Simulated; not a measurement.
# C3H8GeO2Si: results and run times by method

C3H8GeO2Si (SMILES C=C[SiH]([GeH3])OC=O) has 15 atoms, and is taken here as neutral and with spin multiplicity 1. A run at the CCSD(T)/def2-SVP level (160 basis functions) needed 55 s, on 4 threads of an Arm Neoverse V1.

Neighbour distances include: Ge–Si 2.38 Å, Si–O 1.74 Å, Si–C 1.87 Å, C–O 1.20 to 1.32 Å. Single points, run with an electronic-structure code. Hardware for each run: 4 threads of an Arm Neoverse V1.
- MP2 (def2-TZVPP, 357 functions; 19 frozen orbitals): 17 s; energy −2633.76278 hartree, correlation energy −1.32228 hartree
- CCSD(T) (def2-SVP, 160 functions; 19 frozen orbitals): 55 s; energy −2632.93302 hartree, correlation energy −1.17661 hartree

No ratio is drawn from the two times, since the runs differ in settings.

Another geometry was used too. Neighbour distances include: Ge–Si 2.33 Å, Si–O 1.69 Å, Si–C 1.88 Å, C–O 1.20 to 1.30 Å. Single point, computed with an electronic-structure code. Settings: def2-SVP (160 functions); no search from other starts. r²SCAN-D4 took 2.7 s on 4 threads of an Arm Neoverse V1. Result: energy −2635.35961 hartree.

The CCSD(T)/def2-SVP run was launched with `dft run input.yaml --threads 4 --pin off --max-ram 7830MiB --events-out events.jsonl --progress --plain --runs-dir runs`.

Times are wall-clock times, each measured once on a host shared with other jobs, which makes it rough. The times of the program are those of a development build of December 2026. Unless noted, its times include a search for a lower state from other starts. Results belong to these settings; their convergence is not shown here.
